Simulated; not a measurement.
The cost of calculations on CH2Ge2

CH2Ge2 (SMILES [CH2]1[Ge]#[Ge]1) has 5 atoms, and is taken here as neutral and with spin multiplicity 1. A run at the PBE0/def2-TZVPD level (163 basis functions) took 5.4 s, on 1 thread of an Arm Neoverse V2.

Neighbour distances: Ge–Ge 2.50 Å, Ge–C 2.01 Å, C–H 1.09 Å. Single points, computed with an electronic-structure code. Each run used 2 threads of an Arm Neoverse V1.

Method     Basis                    Energy (hartree)  Wall time  Notes
r²SCAN-D4  def2-SVP (88 functions)  −4192.64110       1.8 s      no search from other starts
HF         STO-3G (43 functions)    −4141.94169       0.22 s

No ratio is drawn from the two times, since the runs differ in settings.

Another geometry was used too. Neighbour distances: Ge–Ge 2.99 Å, Ge–C 1.98 Å, C–H 1.10 to 1.11 Å. Single point, run with an electronic-structure code. Settings: def2-TZVPD (163 functions); no search from other starts. PBE0 took 5.4 s on 1 thread of an Arm Neoverse V2. Result: energy −4192.66380 hartree.

The PBE0/def2-TZVPD run was launched with:
    dft run input.yaml --threads 1 --pin off --max-ram 2610MiB --events-out events.jsonl --progress --plain --runs-dir runs

Times are wall-clock times, each measured once on a shared host, where other jobs can slow it. The times of the program are those of a development build of December 2026. Unless noted, its times include a search for a lower state from other starts. The results hold for the settings shown, and need not be converged.
